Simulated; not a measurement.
# The cost of calculations on CsPF6

The system is a periodic cell of composition CsPF6. A relaxation of cell and atoms at the r²SCAN+rVV10 level (8 atoms, 6×6×6 k mesh) took 62 s, on 4 threads of an AMD EPYC (Zen 3). Every run below took under ten minutes.

Starting cell: 8 atoms, edges of 6.506 Å, angles of 120.1°, 120.1° and 89.9°, 24.32 Å³ per atom. Relaxation of cell and atoms, run with an electronic-structure code. Further output: fields on a grid. Settings: plane waves to 500 eV with PAW; a 6×6×6 k mesh; no spin polarisation. r²SCAN+rVV10 took 62 s on 4 threads of an AMD EPYC (Zen 3). Result: relaxed volume 24.08 Å³/atom, gap 7.96 eV.

Starting cell: 8 atoms, space group P1, edges of 6.522, 6.637 and 6.504 Å, angles of 120°, 120.2° and 90°, 24.81 Å³ per atom. Relaxation of cell and atoms, run with an electronic-structure code. Settings: plane waves to 420 eV with PAW; a 4×4×4 k mesh; no spin polarisation. PBEsol took 6.4 min on 4 threads of an AMD EPYC (Zen 3). Result: relaxed volume 17.77 Å³/atom, gap 7.40 eV.

The r²SCAN+rVV10 run was launched with `dft run input.yaml --threads 4 --pin off --max-ram 4608MiB --backend cpu --events-out ev --progress --plain --runs-dir out`.

Each time is the wall time of a single run on a shared host, where other jobs can slow it. The program was a development build of December 2026, and later builds may differ in speed. Gaps are read on the k mesh, which can miss the band edges. The results hold for the settings shown, and need not be converged.
